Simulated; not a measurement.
# Al2H3OCl: results and run times by method

Al2H3OCl has 7 atoms, and is taken here as neutral and with spin multiplicity 1. A run at the CCSD(T)/def2-TZVPP level (199 basis functions) finished in 51 s, on 2 threads of an Arm Neoverse V2. Every run below took under a minute.

Neighbour distances include: Al–Cl 2.12 Å, Al–Al 2.58 Å, Al–O 1.70 Å, Al–H 1.59 Å. Single points, run with an electronic-structure code. Settings: def2-TZVPP (199 functions). Hardware for each run: 2 threads of an Arm Neoverse V2.
- PBE-D4: 2.1 s; energy −1021.71790 hartree
- r²SCAN-D4: 4.8 s; energy −1022.13837 hartree
- B3LYP-D4: 3.0 s; energy −1022.33329 hartree
- PBE0-D4: 3.4 s; energy −1021.80166 hartree, HOMO–LUMO gap 5.08 eV
- ωB97M-V: 9.5 s; energy −1022.17710 hartree
- CCSD(T) (16 frozen orbitals): 51 s; energy −1020.77164 hartree, correlation energy −0.64171 hartree

On like hardware and at like settings, r²SCAN-D4 took about 2.2 times as long as PBE-D4, ωB97M-V about 4.4 times and CCSD(T) about 24 times.

The CCSD(T) run was launched with `dft run in.yaml --threads 2 --pin off --events-out ev --progress --plain --max-ram 4352MiB`.

Each time is the wall time of a single run on a host shared with other jobs, which makes it rough. The times of the program are those of a development build of December 2026. Unless noted, its times include a search for a lower state from other starts. Results belong to these settings; their convergence is not shown here.
